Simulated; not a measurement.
# What PBE and r²SCAN cost for Li2CoN2

The system is a crystal of composition Li2CoN2. A run at the r²SCAN level (5 atoms, 15×15×8 k mesh) finished in 1.8 min, on 1 thread of an Arm Neoverse V1. Every run below took under five minutes.

Cell: 5 atoms, space group P-3m1, edges of 3.021, 3.021 and 5.145 Å, angles of 90°, 90° and 120°, 8.13 Å³ per atom. Single point with forces, stress, populations and fields on a grid, run with an electronic-structure code. Settings: plane waves to 420 eV with PAW; a 15×15×8 k mesh; spin-polarised. PBE took 41 s on 1 thread of an Arm Neoverse V1. Result: no gap, pressure −0.7 GPa, largest force 0.067 eV/Å, net moment 0.67 μB.

Another cell: 5 atoms, space group P-3m1, edges of 3.127, 3.127 and 5.017 Å, angles of 90°, 90° and 120°, 8.49 Å³ per atom. Single point with forces, stress and populations, computed with an electronic-structure code. Settings: plane waves to 500 eV with PAW; a 15×15×8 k mesh; spin-polarised. r²SCAN took 1.8 min on 1 thread of an Arm Neoverse V1. Result: no gap, pressure −10.7 GPa, largest force 2.140 eV/Å, net moment 1.00 μB.

The forces show that the atoms are well away from equilibrium.

The r²SCAN run was launched with `dft run input.yaml --threads 1 --pin off --max-ram 2560MiB --backend cpu --events-out ev --progress --plain --runs-dir out`.

Times are wall-clock times, each measured once on a shared host, where other jobs can slow it. The program was a development build of December 2026, and later builds may differ in speed. With spin, its times can include a search for a lower state. Some runs may not have reached the lowest state. The results hold for the settings shown, and need not be converged.
